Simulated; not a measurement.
# Timings for C5H8O2: HF and B3LYP

C5H8O2 (SMILES CC=CC(=O)OC) has 15 atoms, and is taken here as neutral and with spin multiplicity 3, which need not be its ground state. A run at the B3LYP/6-31G* level (121 basis functions) took 34 s, on 1 thread of an Arm Neoverse V2. Every run below took under a minute.

Neighbour distances: C–O 1.20 to 1.42 Å, C–C 1.33 to 1.48 Å, C–H 1.08 to 1.09 Å. Single points, computed with an electronic-structure code. Settings: unrestricted. Each one ran with 1 thread of an Arm Neoverse V2.
- HF (3-21G, 79 functions): 6.0 s; energy −341.68594 hartree
- B3LYP (6-31G*, 121 functions): 34 s; energy −345.64362 hartree

No cost ratio is given, since the runs differ in settings.

The B3LYP/6-31G* run was launched with `dft run in.yaml --threads 1 --pin off --max-ram 3480MiB --events-out events.jsonl --progress --plain --runs-dir runs`.

Times are wall-clock times, each measured once on a shared host, where other jobs can slow it. The times of the program are those of a development build of December 2026. Unless noted, its times include a search for a lower state from other starts. The results hold for the settings shown, and need not be converged.
